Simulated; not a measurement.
# Timings for CH4GeSn: HF and r²SCAN

CH4GeSn (SMILES [CH2]1[GeH2][Sn]1) has 7 atoms, and is taken here as neutral and with spin multiplicity 3, which need not be its ground state. A run at the r²SCAN-D4/def2-SVP level (92 basis functions) took 2.9 s, on 2 threads of an Intel Xeon at 2.7 GHz. Every run below took under ten seconds.

Neighbour distances include: Sn–Ge 2.76 Å, Sn–C 2.31 Å, Ge–C 1.96 Å, Ge–H 1.53 Å. Single points, computed with an electronic-structure code. Settings: unrestricted. Each one ran with 2 threads of an Intel Xeon at 2.7 GHz.
- r²SCAN-D4 (def2-SVP, 92 functions; no search from other starts; core potential): 2.9 s; energy −2331.49492 hartree
- HF (STO-3G, 54 functions): 4.8 s; energy −8054.68183 hartree

No ratio is drawn from the two times, since the runs differ in settings.

The r²SCAN-D4/def2-SVP run was launched with `dft run input.yaml --threads 2 --pin off --max-ram 4350MiB --events-out events.jsonl --progress --plain --runs-dir runs`.

Each time is the wall time of a single run on a host shared with other jobs, which makes it rough. The program was a development build of December 2026, and later builds may differ in speed. Unless noted, its times include a search for a lower state from other starts. Results belong to these settings; their convergence is not shown here.
